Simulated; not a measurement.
# RhPb2 at 3 levels of theory: results, times and hardware

The system is a crystal of composition RhPb2. A run at the HSE06 level (6 atoms, 3×3×3 k mesh) needed 29 s, on 2 threads of an Intel Xeon 6975P-C (Granite Rapids). Every run below took under ten minutes.

Starting cell: 6 atoms, space group I4/mcm, edges of 5.539 Å, angles of 106.2°, 106.2° and 116.2°, 21.58 Å³ per atom. Relaxations of cell and atoms, computed with an electronic-structure code. Settings: an 8×8×8 k mesh; no spin polarisation.

| Method | Basis | Relaxed volume (Å³/atom) | Gap (eV) | Wall time | Hardware | Notes |
| --- | --- | --- | --- | --- | --- | --- |
| PBE | PAW, 420 eV | 22.86 | none | 97 s | 2 threads, Arm Neoverse V1 |  |
| r²SCAN | PAW, 500 eV | 22.16 | none | 6.0 min | 1 thread, Arm Neoverse V1 | also fields on a grid |

No cost ratio is given, since the runs differ in hardware and settings.

Another cell: 6 atoms, space group I4/mcm, edges of 5.540 Å, angles of 106°, 106° and 116.6°, 21.56 Å³ per atom. Single point with forces, stress, DOS, Bader charges, populations and fields on a grid, run with an electronic-structure code. Settings: plane waves to 420 eV with PAW; a 3×3×3 k mesh; no spin polarisation. HSE06 took 29 s on 2 threads of an Intel Xeon 6975P-C (Granite Rapids). Result: no gap, pressure 1.3 GPa, largest force 0.146 eV/Å.

The HSE06 run was launched with `dft run input.yaml --threads 2 --pin off --max-ram 5120MiB --backend cpu --events-out ev --progress --plain --runs-dir out`.

Times are wall-clock times, each measured once on a host shared with other jobs, which makes it rough. The times of the program are those of a development build of December 2026. The 3×3×3 mesh is coarse, and a denser one would cost more. Results belong to these settings; their convergence is not shown here.
